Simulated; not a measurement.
# What PBEsol and r²SCAN cost for Ge5Si3O16

The system is a periodic cell of composition Ge5Si3O16. A run at the r²SCAN level (72 atoms, 1×1×1 shifted k mesh) took 38 s, on 7 threads of an Arm Neoverse V2. Every run below took under five minutes.

Starting cell: 72 atoms, space group P1, edges of 8.678, 8.678 and 8.418 Å, angles of 90°, 8.81 Å³ per atom. Relaxation of the atoms and part of the cell, run with an electronic-structure code. Further output: populations. Settings: plane waves to 420 eV with PAW; a 1×1×1 shifted k mesh; no spin polarisation; symmetry off. PBEsol took 1.7 min on 7 threads of an Arm Neoverse V2. Result: relaxed volume 8.82 Å³/atom, gap 3.65 eV.

Another cell: 72 atoms, space group Pm, edges of 8.689, 8.683 and 8.422 Å, angles of 90°, 8.82 Å³ per atom. Single point with forces, populations and analysis of states, run with an electronic-structure code. Settings: plane waves to 500 eV with PAW; a 1×1×1 shifted k mesh; no spin polarisation; symmetry off. r²SCAN took 38 s on 7 threads of an Arm Neoverse V2. Result: gap 4.44 eV, largest force 0.138 eV/Å.

The r²SCAN run was launched with `dft run in.yaml --threads 7 --pin off --max-ram 13300MiB --runs-dir r --events-out ev --progress --plain`.

Times are wall-clock times, each measured once on a host shared with other jobs, which makes it rough. The times of the program are those of a development build of December 2026. Gaps are read on the k mesh, which can miss the band edges. The 1×1×1 mesh is coarse, and a denser one would cost more. The results hold for the settings shown, and need not be converged.
